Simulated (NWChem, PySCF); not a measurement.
# How long does MP2 take for C2H6O3S?

C2H6O3S (SMILES COS(=O)OC) has 12 atoms, and is taken here as neutral and with spin multiplicity 3, which need not be its ground state. A run at the MP2/6-31G* level (100 basis functions) finished in 1.9 min in NWChem, on 1 thread of an Intel Xeon 6975P-C (Granite Rapids).

Neighbour distances: S–O 1.44 to 1.63 Å, C–O 1.42 to 1.43 Å, C–H 1.09 Å. Single points, computed with NWChem 7.3.0. Settings: 6-31G* (100 functions); unrestricted. Each one ran with 1 thread of an Intel Xeon 6975P-C (Granite Rapids).

| Method | Energy (hartree) | Correlation energy (hartree) | Dipole (D) | Wall time | Notes |
| --- | --- | --- | --- | --- | --- |
| HF | −701.02006 | – | 2.79 | 1.8 min |  |
| B3LYP | −703.38896 | – | 3.03 | 54 s |  |
| M06-2X | −703.21475 | – | – | 80 s |  |
| PBE0 | −702.90540 | – | 3.08 | 54 s |  |
| MP2 | −701.91699 | −0.89693 | – | 1.9 min | 10 frozen orbitals |

No ratio to HF is drawn for the higher levels, since the runs differ in settings.

Another geometry was used too. Neighbour distances: S–O 1.43 to 1.67 Å, C–O 1.40 to 1.41 Å, C–H 1.09 Å. Single points, run with PySCF 2.14.0. Settings: 6-31G* (100 functions); unrestricted. Each one ran with 1 thread of an Arm Neoverse V1.

| Method | Energy (hartree) | Dipole (D) |
| --- | --- | --- |
| PBE | −702.87753 | 2.92 |
| TPSS | −703.45362 | 2.95 |

The MP2 run was launched with `nwchem c2h6o3s.nw > c2h6o3s.out`.

Each time is the wall time of a single run on a host shared with other jobs, which makes it rough. The results hold for the settings shown, and need not be converged.
